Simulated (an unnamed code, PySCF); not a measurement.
# The cost of calculations on C5H7NSi

C5H7NSi (SMILES [SiH3]c1ccncc1) has 14 atoms, and is taken here as neutral and with spin multiplicity 1. A run at the CCSD(T)/def2-SVP level (137 basis functions) finished in 64 s in the unnamed code, on 2 threads of an Intel Xeon at 2.5 GHz (Skylake/Cascade Lake).

Neighbour distances include: Si–C 1.89 Å, C–N 1.34 Å, C–C 1.40 to 1.41 Å, Si–H 1.49 Å. Single points, run with the unnamed code. Each run used 2 threads of an Intel Xeon at 2.5 GHz (Skylake/Cascade Lake).

| Method | Basis | Energy (hartree) | Correlation energy (hartree) | Wall time | Notes |
| --- | --- | --- | --- | --- | --- |
| MP2 | def2-TZVPP (326 functions) | −537.99413 | −1.10745 | 42 s | 11 frozen orbitals |
| CCSD(T) | def2-SVP (137 functions) | −537.51235 | −1.00002 | 64 s | 11 frozen orbitals |

No cost ratio is given, since the runs differ in settings.

Another geometry was used too. Neighbour distances include: Si–C 1.89 Å, C–N 1.32 Å, C–C 1.38 to 1.39 Å, Si–H 1.46 Å. NMR calculation, computed with PySCF 2.14.0 (with in-house routines). Settings: pcSseg-1 (161 functions); density fitting; WP04. Result: mean C shielding 30.3 ppm, mean H shielding 25.79 ppm, HOMO–LUMO gap 5.30 eV.

Another geometry was used too. Neighbour distances include: Si–C 1.89 Å, C–N 1.32 Å, C–C 1.39 Å, Si–H 1.46 to 1.47 Å. Single point, run with the unnamed code. Settings: def2-SVP (137 functions); no search from other starts. r²SCAN-D4 took 5.7 s on 2 threads of an Intel Xeon at 2.5 GHz (Skylake/Cascade Lake). Result: energy −538.52688 hartree, HOMO–LUMO gap 4.16 eV.

The CCSD(T)/def2-SVP run was launched with `dft run input.yaml --threads 2 --pin off --max-ram 5220MiB --events-out events.jsonl --progress --plain --runs-dir runs`.

Times are wall-clock times, each measured once on a shared host, where other jobs can slow it. The unnamed code was a development build of December 2026, and later builds may differ in speed. Unless noted, its times include a search for a lower state from other starts. Results belong to these settings; their convergence is not shown here.
